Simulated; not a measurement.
C3HS at 2 levels of theory: results, times and hardware

C3HS (SMILES [CH-]=C=C=S) has 5 atoms, and is taken here with a charge of −1 and with spin multiplicity 3, which need not be its ground state. A run at the CCSD(T)/def2-SVPD level (95 basis functions) took 53 s, on 1 thread of an Intel Xeon at 2.5 GHz (Skylake/Cascade Lake).

Neighbour distances: C–S 1.64 Å, C–C 1.29 to 1.30 Å, C–H 1.08 Å. Single points, computed with an electronic-structure code. Settings: unrestricted. Hardware for each run: 1 thread of an Intel Xeon at 2.5 GHz (Skylake/Cascade Lake).

Method   Basis                        Energy (hartree)  Correlation energy (hartree)  Wall time  Notes
MP2      def2-TZVPPD (179 functions)  −512.26065        −0.57296                      18 s       8 frozen orbitals
CCSD(T)  def2-SVPD (95 functions)     −511.97760        −0.54840                      53 s       8 frozen orbitals

No ratio is drawn from the two times, since the runs differ in settings. ⟨S²⟩ of the unrestricted determinant reaches 2.33, against 2.00 for a pure spin state.

The CCSD(T)/def2-SVPD run was launched with:
    dft run input.yaml --threads 1 --pin off --max-ram 2610MiB --events-out events.jsonl --progress --plain --runs-dir runs

Times are wall-clock times, each measured once on a host shared with other jobs, which makes it rough. The program was a development build of December 2026, and later builds may differ in speed. Unless noted, its times include a search for a lower state from other starts. The results hold for the settings shown, and need not be converged.
